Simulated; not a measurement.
# What PBE and PBE0 cost for SiH3SO

SiH3SO has 6 atoms, and is taken here with a charge of −1 and with spin multiplicity 1. A run at the PBE0-D4/def2-TZVPD level (156 basis functions) needed 5.9 s, on 1 thread of an Arm Neoverse V1. Every run below took under ten seconds.

Neighbour distances: Si–S 2.19 Å, S–O 1.65 Å, Si–H 1.53 Å. No bond of normal length joins SiH2SO and H, which come within 1.31 Å. Single point with forces, run with an electronic-structure code. Settings: def2-TZVPD (156 functions). PBE0-D4 took 5.9 s on 1 thread of an Arm Neoverse V1. Result: energy −764.40099 hartree.

Another geometry was used too. Neighbour distances: Si–S 2.19 Å, S–O 1.45 Å, Si–H 1.54 Å. No bond of normal length joins SiH2SO and H, which come within 1.31 Å. Single point with forces, computed with an electronic-structure code. Settings: def2-TZVPD (156 functions). PBE-D4 took 4.1 s on 1 thread of an Arm Neoverse V2. Result: energy −764.32042 hartree.

The PBE0-D4 run was launched with `dft run input.yaml --threads 1 --pin off --max-ram 2560MiB --backend cpu --events-out ev --progress --plain --runs-dir out`.

Each time is the wall time of a single run on a host shared with other jobs, which makes it rough. The program was a development build of December 2026, and later builds may differ in speed. Unless noted, its times include a search for a lower state from other starts. The results hold for the settings shown, and need not be converged.
